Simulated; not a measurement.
# GeIF: results and run times by method

The system is a slab of composition GeIF. A run at the r²SCAN level (3 atoms, 12×12×1 k mesh) finished in 24 s, on 2 threads of an Arm Neoverse V2.

Cell: 3 atoms, edges of 3.812, 3.812 and 29.272 Å, angles of 90°, 90° and 120°. Single points with forces, stress and bands on a path, computed with an electronic-structure code. Settings: a 12×12×1 k mesh; no spin polarisation. Hardware for each run: 2 threads of an Arm Neoverse V2.
- PBE (plane waves to 420 eV with PAW): 9.0 s; gap 1.97 eV, largest force 0.136 eV/Å
- r²SCAN (plane waves to 500 eV with PAW): 24 s; gap 2.25 eV, largest force 0.002 eV/Å

No ratio is drawn from the two times, since the runs differ in settings.

The r²SCAN run was launched with `dft run input.yaml --threads 2 --pin off --max-ram 2764MiB --backend cpu --events-out ev --progress --plain --runs-dir out`.

Times are wall-clock times, each measured once on a shared host, where other jobs can slow it. The times of the program are those of a development build of December 2026. Gaps lie between the cell's highest filled and lowest empty level on the k mesh. Results belong to these settings; their convergence is not shown here.
